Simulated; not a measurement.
# The cost of calculations on C4H7BN2

C4H7BN2 (SMILES Bc1[nH]ncc1C) has 14 atoms, and is taken here as neutral and with spin multiplicity 1. A run at the r²SCAN-D4/def2-SVP level (133 basis functions) took 3.3 s, on 2 threads of an Arm Neoverse V2. Every run below took under ten seconds.

Neighbour distances include: N–N 1.32 Å, C–N 1.33 to 1.37 Å, C–C 1.40 to 1.49 Å, B–C 1.52 Å. Single points, computed with an electronic-structure code. Hardware for each run: 2 threads of an Arm Neoverse V2.
- r²SCAN-D4 (def2-SVP, 133 functions; no search from other starts): 3.3 s; energy −290.58042 hartree, HOMO–LUMO gap 3.82 eV
- HF (STO-3G, 42 functions): 0.24 s; energy −285.51829 hartree

No ratio is drawn from the two times, since the runs differ in settings.

The r²SCAN-D4/def2-SVP run was launched with `dft run input.yaml --threads 2 --pin off --max-ram 5220MiB --events-out events.jsonl --progress --plain --runs-dir runs`.

Times are wall-clock times, each measured once on a host shared with other jobs, which makes it rough. The program was a development build of December 2026, and later builds may differ in speed. Unless noted, its times include a search for a lower state from other starts. The results hold for the settings shown, and need not be converged.
